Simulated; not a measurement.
# What PBE and r²SCAN cost for In6GeO

The system is a crystal of composition In6GeO. A run at the r²SCAN level (8 atoms, 6×6×6 k mesh) took 72 s, on 1 thread of an Arm Neoverse V2.

Cell: 8 atoms, space group I-42m, edges of 6.358 Å, angles of 108.5°, 108.5° and 111.4°, 24.71 Å³ per atom. Single points with forces and stress, computed with an electronic-structure code. Settings: no spin polarisation. Each one ran with 1 thread of an Arm Neoverse V2.

| Method | Basis | k mesh | Gap (eV) | Pressure (GPa) | Largest force (eV/Å) | Wall time |
| --- | --- | --- | --- | --- | --- | --- |
| PBE | PAW, 420 eV | 4×4×4 | none | 0.1 | 0.007 | 15 s |
| r²SCAN | PAW, 500 eV | 6×6×6 | none | −2.0 | 0.320 | 72 s |

No ratio is drawn from the two times, since the runs differ in settings.

The r²SCAN run was launched with `dft run input.yaml --threads 1 --pin off --max-ram 2560MiB --backend cpu --events-out ev --progress --plain --runs-dir out`.

Times are wall-clock times, each measured once on a host shared with other jobs, which makes it rough. The program was a development build of December 2026, and later builds may differ in speed. The results hold for the settings shown, and need not be converged.
